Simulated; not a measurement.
# The cost of calculations on C2H8BNSi

C2H8BNSi (SMILES CB1CN1[SiH3]) has 13 atoms, and is taken here as neutral and with spin multiplicity 1. A run at the CCSD(T)/def2-TZVPP level (278 basis functions) took 90 s, on 4 threads of an Intel Xeon at 2.6 GHz.

Neighbour distances include: Si–N 1.71 Å, C–N 1.50 Å, B–N 1.37 Å, B–C 1.54 to 1.55 Å. Single points, computed with an electronic-structure code. Each one ran with 4 threads of an Intel Xeon at 2.6 GHz.

| Method | Basis | Energy (hartree) | Correlation energy (hartree) | HOMO–LUMO gap (eV) | Dipole (D) | Wall time | Notes |
| --- | --- | --- | --- | --- | --- | --- | --- |
| PBE-D4 | def2-TZVPP (278 functions) | −449.83275 | – | 5.64 | 0.51 | 2.3 s | also forces |
| r²SCAN-D4 | def2-TZVPP (278 functions) | −450.07753 | – | 6.23 | 0.63 | 3.6 s | also forces |
| PBE0-D4 | def2-TZVPP (278 functions) | −449.88635 | – | 7.91 | – | 2.4 s |  |
| ωB97M-V | def2-TZVPP (278 functions) | −450.09745 | – | 11.70 | 0.61 | 9.0 s | also forces |
| ωB97X-V | def2-TZVPP (278 functions) | −450.11170 | – | 12.25 | – | 6.5 s |  |
| B2PLYP | def2-TZVPP (278 functions) | −449.93383 | – | – | – | 4.5 s | 9 frozen orbitals |
| MP2 | def2-QZVPP (538 functions) | −449.38252 | −0.81887 | – | – | 18 s | 9 frozen orbitals |
| CCSD(T) | def2-TZVPP (278 functions) | −449.39863 | −0.85178 | – | – | 90 s | 9 frozen orbitals |

With matching settings and hardware, r²SCAN-D4/def2-TZVPP took about 1.6 times as long as PBE-D4/def2-TZVPP, and ωB97M-V/def2-TZVPP about 4.0 times. No ratio to PBE-D4/def2-TZVPP is drawn for the other higher levels, since the runs differ in settings.

The CCSD(T)/def2-TZVPP run was launched with `dft run in.yaml --threads 4 --pin off --events-out ev --progress --plain --max-ram 10444MiB`.

Each time is the wall time of a single run on a host shared with other jobs, which makes it rough. The program was a development build of December 2026, and later builds may differ in speed. Unless noted, its times include a search for a lower state from other starts. Results belong to these settings; their convergence is not shown here.
